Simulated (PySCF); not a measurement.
# The cost of calculations on CH6GaOSi

CH6GaOSi (SMILES [CH2][SiH2][O][GaH2]) has 10 atoms, and is taken here as neutral and with spin multiplicity 2. A run at the PBE0-D3(BJ)/def2-TZVP level (183 basis functions) took 24 s in PySCF, on 1 thread of an Arm Neoverse N1.

Neighbour distances include: Ga–O 1.72 Å, Si–O 1.65 Å, Si–C 1.85 Å, Ga–H 1.55 Å. Single points, computed with PySCF 2.14.0 (with in-house routines). Settings: unrestricted; density fitting. Each one ran with 1 thread of an Arm Neoverse N1.

| Method | Basis | Energy (hartree) | Dipole (D) | Wall time |
| --- | --- | --- | --- | --- |
| B3LYP-D3(BJ) | cc-pVDZ (103 functions) | −2331.31581 | 0.66 | 9.8 s |
| PBE0-D3(BJ) | def2-TZVP (183 functions) | −2330.83174 | 0.68 | 24 s |

No ratio is drawn from the two times, since the runs differ in settings.

Each time is the wall time of a single run on a shared host, where other jobs can slow it. Results belong to these settings; their convergence is not shown here.
